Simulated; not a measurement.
# How long does CCSD(T) take for NaSiCl2F?

NaSiCl2F has 5 atoms, and is taken here as neutral and with spin multiplicity 1. A run at the CCSD(T)/aug-pcseg-1 level (118 basis functions) needed 31 s, on 1 thread of an Intel Xeon at 2.7 GHz. Every run below took under a minute.

Neighbour distances include: Si–Cl 2.03 to 2.19 Å, Na–Cl 2.43 Å, Na–Si 2.68 Å, Si–F 1.68 Å. Single points, run with an electronic-structure code. Settings: aug-pcseg-1 (118 functions). Each run used 1 thread of an Intel Xeon at 2.7 GHz.

| Method | Energy (hartree) | Correlation energy (hartree) | Wall time | Notes |
| --- | --- | --- | --- | --- |
| PBE-D3(BJ) | −1471.42343 | – | 4.2 s |  |
| revPBE-D3(BJ) | −1471.84688 | – | 5.4 s |  |
| B97M-V | −1471.71080 | – | 21 s |  |
| r²SCAN-D3(BJ) | −1471.97787 | – | 9.3 s |  |
| HF | −1469.27081 | – | 3.9 s |  |
| CAM-B3LYP | −1472.15155 | – | 8.4 s |  |
| r²SCAN0-D4 | −1471.93714 | – | 11 s |  |
| ωB97X-V | −1471.88300 | – | 24 s |  |
| MP2 | −1469.84496 | −0.57415 | 4.8 s | 17 frozen orbitals |
| CCSD(T) | −1469.88978 | −0.61897 | 31 s | 17 frozen orbitals |

On like hardware and at like settings, r²SCAN-D3(BJ) took about 2.2 times as long as PBE-D3(BJ), ωB97X-V about 5.7 times and MP2 about 1.1 times. No ratio to PBE-D3(BJ) is drawn for CCSD(T), since the runs differ in settings. MP2 gives 93 % of the correlation energy of CCSD(T).

The CCSD(T) run was launched with `dft run molecule.yaml --threads 1 --pin off --max-ram 2610MiB --events-out events.jsonl --progress --plain --runs-dir runs`.

Each time is the wall time of a single run on a host shared with other jobs, which makes it rough. The times of the program are those of a development build of December 2026. Unless noted, its times include a search for a lower state from other starts. The results hold for the settings shown, and need not be converged.
